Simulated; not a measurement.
# LaCl3: results and run times by method

LaCl3 has 4 atoms, and is taken here with a charge of −1 and with spin multiplicity 2. A run at the B2GP-PLYP/def2-mTZVPP level (114 basis functions) finished in 5.5 s, on 4 threads of an Arm Neoverse V1. Every run below took under a minute.

Neighbour distances: La–Cl 2.61 Å. Single points, run with an electronic-structure code. Settings: unrestricted; core potential. Each one ran with 4 threads of an Arm Neoverse V1.

| Method | Basis | Energy (hartree) | Wall time | Notes |
| --- | --- | --- | --- | --- |
| PBE-D4 | def2-TZVPD (181 functions) | −1412.00155 | 4.0 s | no search from other starts; started from an earlier run |
| r²SCAN-D4 | def2-TZVPD (181 functions) | −1412.47388 | 11 s | no search from other starts; started from an earlier run |
| PBE0-D4 | def2-TZVPD (181 functions) | −1412.09318 | 8.0 s | no search from other starts; started from an earlier run |
| B2GP-PLYP | def2-mTZVPP (114 functions) | −1411.83418 | 5.5 s | 15 frozen orbitals |

No ratio to PBE-D4/def2-TZVPD is drawn for r²SCAN-D4/def2-TZVPD, PBE0-D4/def2-TZVPD or B2GP-PLYP/def2-mTZVPP, because of different settings or a start from an earlier run. The highest filled level lies above zero in at least one run, where the extra charge is then held only by the finite basis.

The B2GP-PLYP/def2-mTZVPP run was launched with `dft run in.yaml --threads 4 --pin off --events-out ev --progress --plain --max-ram 3916MiB`.

Each time is the wall time of a single run on a shared host, where other jobs can slow it. The program was a development build of December 2026, and later builds may differ in speed. Unless noted, its times include a search for a lower state from other starts. The results hold for the settings shown, and need not be converged.
